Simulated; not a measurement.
Timings for AlSiNH2F2: HF and r²SCAN

AlSiNH2F2 has 7 atoms, and is taken here as neutral and with spin multiplicity 1. A run at the r²SCAN-D4/def2-SVP level (88 basis functions) needed 4.8 s, on 1 thread of an Intel Xeon at 2.5 GHz (Skylake/Cascade Lake).

Neighbour distances include: Si–F 1.61 Å, Al–F 1.65 Å, Si–N 1.61 Å, Al–N 1.78 Å. Single points, run with an electronic-structure code. Each run used 1 thread of an Intel Xeon at 2.5 GHz (Skylake/Cascade Lake).

Method     Basis                    Energy (hartree)  Wall time  Notes
r²SCAN-D4  def2-SVP (88 functions)  −787.16434        4.8 s      no search from other starts
HF         STO-3G (35 functions)    −775.59844        1.1 s

No ratio is drawn from the two times, since the runs differ in settings.

The r²SCAN-D4/def2-SVP run was launched with:
    dft run input.yaml --threads 1 --pin off --max-ram 2610MiB --events-out events.jsonl --progress --plain --runs-dir runs

Times are wall-clock times, each measured once on a shared host, where other jobs can slow it. The program was a development build of December 2026, and later builds may differ in speed. Unless noted, its times include a search for a lower state from other starts. The results hold for the settings shown, and need not be converged.
